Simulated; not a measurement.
# Si2H2ClF3: results and run times by method

Si2H2ClF3 (SMILES F[SiH](F)[SiH](F)Cl) has 8 atoms, and is taken here as neutral and with spin multiplicity 1. A run at the CCSD(T)/def2-SVP level (106 basis functions) finished in 6.3 s, on 2 threads of an Intel Xeon Platinum 8581C (Emerald Rapids).

Neighbour distances: Si–Cl 2.06 Å, Si–Si 2.34 Å, Si–F 1.62 Å, Si–H 1.48 Å. Single points, computed with an electronic-structure code. Each run used 2 threads of an Intel Xeon Platinum 8581C (Emerald Rapids).
- MP2 (def2-TZVPP, 247 functions; 18 frozen orbitals): 5.1 s; energy −1338.43854 hartree, correlation energy −1.16445 hartree
- CCSD(T) (def2-SVP, 106 functions; 18 frozen orbitals): 6.3 s; energy −1337.42326 hartree, correlation energy −0.92080 hartree

No ratio is drawn from the two times, since the runs differ in settings.

Another geometry was used too. Neighbour distances: Si–Cl 2.01 Å, Si–Si 2.29 Å, Si–F 1.60 to 1.62 Å, Si–H 1.45 to 1.46 Å. Single point, computed with an electronic-structure code. Settings: def2-SVP (106 functions); no search from other starts. r²SCAN-D4 took 1.1 s on 2 threads of an Intel Xeon Platinum 8581C (Emerald Rapids). Result: energy −1339.36184 hartree, HOMO–LUMO gap 5.91 eV.

The CCSD(T)/def2-SVP run was launched with `dft run input.yaml --threads 2 --pin off --max-ram 4350MiB --events-out events.jsonl --progress --plain --runs-dir runs`.

Times are wall-clock times, each measured once on a shared host, where other jobs can slow it. The program was a development build of December 2026, and later builds may differ in speed. Unless noted, its times include a search for a lower state from other starts. The results hold for the settings shown, and need not be converged.
